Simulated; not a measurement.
# SbH2: results and run times by method

SbH2 has 3 atoms, and is taken here with a charge of +1 and with spin multiplicity 3, which need not be its ground state. A run at the full CI/def2-TZVP level (62 basis functions) finished in 9.0 s, on one NVIDIA H100 GPU and 2 threads of an AMD EPYC 7R13 (Zen 3).

Neighbour distances: Sb–H 1.69 Å. The geometry need not be a minimum. Single points, computed with an electronic-structure code. Settings: core potential.

| Method | Basis | Energy (hartree) | Correlation energy (hartree) | Wall time | Hardware | Notes |
| --- | --- | --- | --- | --- | --- | --- |
| PBE | def2-SVP (36 functions) | −241.03531 | – | 1.7 s | 1 thread, Intel Xeon at 2.5 GHz | unrestricted |
| revPBE | def2-SVP (36 functions) | −241.09805 | – | 2.4 s | 1 thread, Intel Xeon at 2.5 GHz | unrestricted |
| r²SCAN | def2-SVP (36 functions) | −241.13932 | – | 2.9 s | 1 thread, Intel Xeon at 2.5 GHz | unrestricted |
| HF | def2-SVP (36 functions) | −240.06969 | – | 1.2 s | 1 thread, Intel Xeon at 2.5 GHz | unrestricted |
| B3LYP | def2-SVP (36 functions) | −241.12731 | – | 2.9 s | 1 thread, Intel Xeon at 2.5 GHz | unrestricted |
| PBE0 | def2-SVP (36 functions) | −241.05067 | – | 3.0 s | 1 thread, Intel Xeon at 2.5 GHz | unrestricted |
| ωB97M-V | def2-SVP (36 functions) | −240.99817 | – | 7.5 s | 1 thread, Intel Xeon at 2.5 GHz | unrestricted |
| B2PLYP | def2-SVP (36 functions) | −240.75807 | – | 2.9 s | 1 thread, Intel Xeon at 2.5 GHz | 9 frozen orbitals; unrestricted |
| MP2 | def2-SVP (36 functions) | −240.13540 | −0.06571 | 2.0 s | 1 thread, Intel Xeon at 2.5 GHz | 9 frozen orbitals; unrestricted |
| RPA@PBE | def2-SVP (36 functions) | −240.20950 | −0.15666 | 2.5 s | 1 thread, Intel Xeon at 2.5 GHz | 9 frozen orbitals; unrestricted |
| MRCISD+Q(4,4) | def2-SVP (36 functions) | −240.15847 | – | 4.3 s | 1 thread, Intel Xeon at 2.5 GHz | frozen core; restricted open-shell |
| CCSD(T) | def2-SVP (36 functions) | −240.15799 | −0.08830 | 3.0 s | 1 thread, Intel Xeon at 2.5 GHz | 9 frozen orbitals; unrestricted |
| CCSD(T) | def2-TZVPP (78 functions) | −240.18745 | −0.10805 | 9.0 s | 1 thread, Arm Neoverse V2 | 9 frozen orbitals; unrestricted; also forces |
| CCSDT | def2-SVP (36 functions) | −240.15794 | −0.09083 | 1.8 s | 1 thread, Arm Neoverse V1 | 9 frozen orbitals; restricted open-shell |
| CCSDT(Q) | def2-SVP (36 functions) | −240.15864 | −0.08895 | 8.0 s | 1 thread, Intel Xeon at 2.5 GHz | 9 frozen orbitals; unrestricted |
| full CI | def2-SVP (36 functions) | −240.15795 | – | 23 s | 1 thread, Intel Xeon at 2.5 GHz | 9 frozen orbitals; restricted open-shell |
| full CI | def2-TZVP (62 functions) | −240.18231 | – | 9.0 s | 1 × NVIDIA H100 + 2 threads, AMD EPYC 7R13 (Zen 3) | 9 frozen orbitals; restricted open-shell |

No ratio to PBE/def2-SVP is drawn for the higher levels, because of different hardware or settings or searches for a lower state. CCSDT(Q)/def2-SVP lies 0.65 millihartree below CCSD(T)/def2-SVP. A busy host probably lengthened the runs of revPBE/def2-SVP, MP2/def2-SVP and CCSD(T)/def2-SVP.

The full CI/def2-TZVP run was launched with `dft run in.yaml --threads 2 --pin off --events-out ev --progress --plain --max-ram 34560MiB --backend cuda --devices 0, --max-vram 37GiB`.

Times are wall-clock times, each measured once on a host shared with other jobs, which makes it rough. Other jobs may have used the GPU too. The times of the program are those of a development build of December 2026. Unless noted, its times include a search for a lower state from other starts. Results belong to these settings; their convergence is not shown here.
